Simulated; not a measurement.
# The cost of calculations on AlHCl2

AlHCl2 has 4 atoms, and is taken here with a charge of −1 and with spin multiplicity 2. A run at the PBE0/def2-TZVPD level (144 basis functions) finished in 2.4 s, on 2 threads of an Arm Neoverse V2. Every run below took under a minute.

Neighbour distances: Al–Cl 2.08 Å, Al–H 1.56 Å. Single point, computed with an electronic-structure code. Settings: def2-TZVPD (144 functions); unrestricted. B3LYP5 took 11 s on 4 threads of an Arm Neoverse V2. Result: energy −1163.46462 hartree.

Another geometry was used too. Neighbour distances: Al–Cl 2.09 Å, Al–H 1.57 Å. Single point, computed with an electronic-structure code. Settings: def2-TZVPD (144 functions); unrestricted; no search from other starts. PBE0 took 2.4 s on 2 threads of an Arm Neoverse V2. Result: energy −1163.18293 hartree.

The PBE0 run was launched with `dft run input.yaml --threads 2 --pin off --max-ram 5220MiB --events-out events.jsonl --progress --plain --runs-dir runs`.

Times are wall-clock times, each measured once on a shared host, where other jobs can slow it. The program was a development build of December 2026, and later builds may differ in speed. Unless noted, its times include a search for a lower state from other starts. The results hold for the settings shown, and need not be converged.
